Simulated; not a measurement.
# Timings for Si11N15F: PBE, HSE06 and more

The system is a supercell of composition Si11N15F with a charge of −2 per cell. A run at the HSE06 level (27 atoms, 1×1×1 shifted k mesh) needed 7.7 s, on 8 threads of an Intel Xeon Platinum 8488C (Sapphire Rapids), building on an earlier run. Every run below took under ten seconds.

Cell: 27 atoms, edges of 7.663, 7.663 and 5.852 Å, angles of 90°, 90° and 120°, 11.02 Å³ per atom. Single points with forces, run with an electronic-structure code. Settings: a 1×1×1 shifted k mesh; no spin polarisation. Hardware for each run: 8 threads of an Intel Xeon Platinum 8488C (Sapphire Rapids).

| Method | Basis | Gap (eV) | Largest force (eV/Å) | Wall time | Notes |
| --- | --- | --- | --- | --- | --- |
| PBE | PAW (an earlier set), 550 eV | 3.07 | 0.027 | 1.8 s |  |
| r²SCAN | PAW (an earlier set), 500 eV | 3.65 | 0.440 | 2.8 s |  |
| HSE06 | PAW (an earlier set), 420 eV | 4.56 | 0.504 | 7.7 s | started from an earlier run; also populations and analysis of states |

No ratio to PBE is drawn for r²SCAN or HSE06, since the runs differ in settings.

The HSE06 run was launched with `dft run input.yaml --threads 8 --pin off --max-ram 18841MiB --backend cpu --events-out ev --progress --plain --runs-dir out`.

Each time is the wall time of a single run on a shared host, where other jobs can slow it. The times of the program are those of a development build of December 2026. Gaps lie between the cell's highest filled and lowest empty level on the k mesh. The 1×1×1 mesh is coarse, and a denser one would cost more. Results belong to these settings; their convergence is not shown here.
